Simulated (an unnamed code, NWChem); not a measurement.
# How long does CCSD(T) take for CH4AlClFN?

CH4AlClFN (SMILES C[NH][Al]([F])[Cl]) has 9 atoms, and is taken here as neutral and with spin multiplicity 1. A run at the CCSD(T)/def2-TZVPP level (233 basis functions) finished in 80 s in the unnamed code, on 4 threads of an Arm Neoverse V2.

Neighbour distances include: Al–Cl 2.08 Å, Al–F 1.64 Å, Al–N 1.75 Å, C–N 1.45 Å. Single points, computed with the unnamed code. Hardware for each run: 4 threads of an Arm Neoverse V2.

| Method | Basis | Energy (hartree) | Correlation energy (hartree) | HOMO–LUMO gap (eV) | Dipole (D) | Wall time | Notes |
| --- | --- | --- | --- | --- | --- | --- | --- |
| LDA | def2-TZVPP (233 functions) | −894.02639 | – | 4.38 | – | 0.90 s |  |
| revPBE-D4 | def2-TZVPP (233 functions) | −897.83817 | – | 4.58 | – | 1.4 s |  |
| B97M-V | def2-TZVPP (233 functions) | −897.80644 | – | 5.03 | – | 6.0 s |  |
| r²SCAN-D4 | def2-TZVPP (233 functions) | −897.87918 | – | 5.22 | 2.46 | 3.3 s | also forces |
| HSE06-D4 | def2-TZVPP (233 functions) | −897.53566 | – | 5.93 | – | 2.4 s |  |
| LC-ωPBE | def2-TZVPP (233 functions) | −897.70913 | – | 11.72 | – | 1.8 s |  |
| PBE0-D4 | def2-TZVPP (233 functions) | −897.55902 | – | 6.71 | – | 2.1 s |  |
| PBE-QIDH | def2-TZVPP (233 functions) | −897.36313 | – | – | – | 3.7 s | 13 frozen orbitals |
| MP2 | cc-pVTZ-DK (214 functions) | −898.66909 | −0.89923 | – | – | 1.7 s | 13 frozen orbitals |
| RPA@PBE | def2-TZVPP (233 functions) | −897.17259 | −1.42825 | – | – | 3.7 s | 13 frozen orbitals |
| CCSD(T) | def2-TZVPP (233 functions) | −896.76617 | −0.96585 | – | – | 80 s | 13 frozen orbitals |

On like hardware and at like settings, PBE-QIDH/def2-TZVPP took about 2.5 times as long as revPBE-D4/def2-TZVPP, RPA@PBE/def2-TZVPP about 2.6 times and CCSD(T)/def2-TZVPP about 55 times. No ratio to revPBE-D4/def2-TZVPP is drawn for r²SCAN-D4/def2-TZVPP or MP2/cc-pVTZ-DK, since the runs differ in settings.

Neighbour distances include: Al–Cl 2.08 Å, Al–F 1.64 Å, Al–N 1.75 Å, C–N 1.45 Å. Single points, computed with the unnamed code. Each one ran with 1 thread of an Arm Neoverse V1.

| Method | Basis | Energy (hartree) | HOMO–LUMO gap (eV) | Dipole (D) | Wall time | Notes |
| --- | --- | --- | --- | --- | --- | --- |
| PBE | pcseg-1 (98 functions) | −897.30696 | 4.48 | 2.80 | 12 s | also forces |
| FIC-NEVPT4(SD)(8,8) | pcseg-0 (61 functions) | −894.67358 | – | – | 8.1 s |  |

No ratio is drawn from the two times, since the runs differ in settings.

The geometry is the same as just above. Single points with forces, run with NWChem 7.3.0. Settings: pcseg-1 (98 functions). Each run used 1 thread of an Intel Xeon Platinum 8488C (Sapphire Rapids).

| Method | Energy (hartree) | HOMO–LUMO gap (eV) | Dipole (D) |
| --- | --- | --- | --- |
| PBE | −897.30696 | 4.48 | 2.80 |
| ωB97X | −897.79476 | – | 2.77 |

The CCSD(T)/def2-TZVPP run was launched with `dft run in.yaml --threads 4 --pin off --events-out ev --progress --plain --max-ram 10444MiB`.

Times are wall-clock times, each measured once on a shared host, where other jobs can slow it. The times of the unnamed code are those of a development build of December 2026. Unless noted, its times include a search for a lower state from other starts. The results hold for the settings shown, and need not be converged.
